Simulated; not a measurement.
C6H14O2Si: results and run times by method

C6H14O2Si (SMILES CC(C)O[Si]OC(C)C) has 23 atoms, and is taken here as neutral and with spin multiplicity 1. A run at the CCSD(T)/def2-TZVPP level (486 basis functions) took 80 s, on one NVIDIA H100 GPU and 4 threads of an AMD EPYC 7R13 (Zen 3). Every run below took under five minutes.

Neighbour distances: Si–O 1.64 Å, C–O 1.42 Å, C–C 1.51 Å, C–H 1.09 to 1.10 Å. Single points, computed with an electronic-structure code. Each one ran with one NVIDIA H100 GPU and 4 threads of an AMD EPYC 7R13 (Zen 3).

Method        Basis                       Energy (hartree)  Correlation energy (hartree)  HOMO–LUMO gap (eV)  Dipole (D)  Wall time  Notes
BLYP-D4       def2-TZVPP (486 functions)  −677.11389        –                             4.15                –           9.0 s
revPBE-D4     def2-TZVPP (486 functions)  −677.10299        –                             4.16                –           8.0 s
B97M-V        def2-TZVPP (486 functions)  −677.12614        –                             4.54                –           7.5 s
r²SCAN-D4     def2-TZVPP (486 functions)  −676.98914        –                             4.43                3.34        8.5 s      also forces
CAM-B3LYP-D4  def2-TZVPP (486 functions)  −677.07764        –                             8.42                –           7.5 s
HSE06-D4      def2-TZVPP (486 functions)  −676.64406        –                             5.26                –           7.5 s
PBE0-D4       def2-TZVPP (486 functions)  −676.67346        –                             6.04                –           3.6 s
PBE-QIDH      def2-TZVPP (486 functions)  −676.52059        –                             –                   –           11 s       13 frozen orbitals
MP2           def2-QZVPP (946 functions)  −676.00679        −1.73400                      –                   –           11 s       13 frozen orbitals
RPA@PBE       def2-TZVPP (486 functions)  −676.81002        −2.66581                      –                   –           9.0 s      13 frozen orbitals
CCSD(T)       def2-TZVPP (486 functions)  −676.01230        −1.76709                      –                   –           80 s       13 frozen orbitals

No ratio to BLYP-D4/def2-TZVPP is drawn for the higher levels, because of different settings or a GPU on a shared host.

The CCSD(T)/def2-TZVPP run was launched with:
    dft run in.yaml --threads 4 --pin off --events-out ev --progress --plain --max-ram 66560MiB --backend cuda --devices 0, --max-vram 37GiB

Each time is the wall time of a single run on a host shared with other jobs, which makes it rough. Other jobs may have used the GPU too. The times of the program are those of a development build of December 2026. Unless noted, its times include a search for a lower state from other starts. The results hold for the settings shown, and need not be converged.
